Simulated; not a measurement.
# CuSiNH2OF2 at 2 levels of theory: results, times and hardware

CuSiNH2OF2 (SMILES O[Si](F)(F)[NH][Cu]) has 8 atoms, and is taken here as neutral and with spin multiplicity 1. A run at the r²SCAN-D4/def2-SVP level (115 basis functions) finished in 1.7 s, on 2 threads of an Intel Xeon 6975P-C (Granite Rapids).

Neighbour distances include: Cu–N 1.84 Å, Si–F 1.60 to 1.61 Å, Si–O 1.62 Å, Si–N 1.69 Å. Single points, computed with an electronic-structure code. Each run used 2 threads of an Intel Xeon 6975P-C (Granite Rapids).

| Method | Basis | Energy (hartree) | HOMO–LUMO gap (eV) | Wall time | Notes |
| --- | --- | --- | --- | --- | --- |
| r²SCAN-D4 | def2-SVP (115 functions) | −2260.29292 | 1.90 | 1.7 s | no search from other starts |
| HF | STO-3G (49 functions) | −2230.87216 | – | 2.2 s |  |

No ratio is drawn from the two times, since the runs differ in settings.

The r²SCAN-D4/def2-SVP run was launched with `dft run input.yaml --threads 2 --pin off --max-ram 4350MiB --events-out events.jsonl --progress --plain --runs-dir runs`.

Each time is the wall time of a single run on a shared host, where other jobs can slow it. The times of the program are those of a development build of December 2026. Unless noted, its times include a search for a lower state from other starts. The results hold for the settings shown, and need not be converged.
